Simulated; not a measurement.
# What HF and r²SCAN cost for GaGeSiHO

GaGeSiHO (SMILES [SiH]#[Ge][O][Ga]) has 5 atoms, and is taken here as neutral and with spin multiplicity 1. A run at the r²SCAN-D4/def2-SVP level (101 basis functions) finished in 1.7 s, on 1 thread of an Intel Xeon 6975P-C (Granite Rapids).

Neighbour distances: Ge–Si 2.25 Å, Ge–O 1.85 Å, Ga–O 1.76 Å, Si–H 1.49 Å. Single points, run with an electronic-structure code. Each run used 1 thread of an Intel Xeon 6975P-C (Granite Rapids).
- r²SCAN-D4 (def2-SVP, 101 functions; no search from other starts): 1.7 s; energy −4366.39612 hartree, HOMO–LUMO gap 0.74 eV
- HF (STO-3G, 51 functions): 2.8 s; energy −4312.48168 hartree

No ratio is drawn from the two times, since the runs differ in settings.

The r²SCAN-D4/def2-SVP run was launched with `dft run input.yaml --threads 1 --pin off --max-ram 2610MiB --events-out events.jsonl --progress --plain --runs-dir runs`.

Times are wall-clock times, each measured once on a shared host, where other jobs can slow it. The times of the program are those of a development build of December 2026. Unless noted, its times include a search for a lower state from other starts. The results hold for the settings shown, and need not be converged.
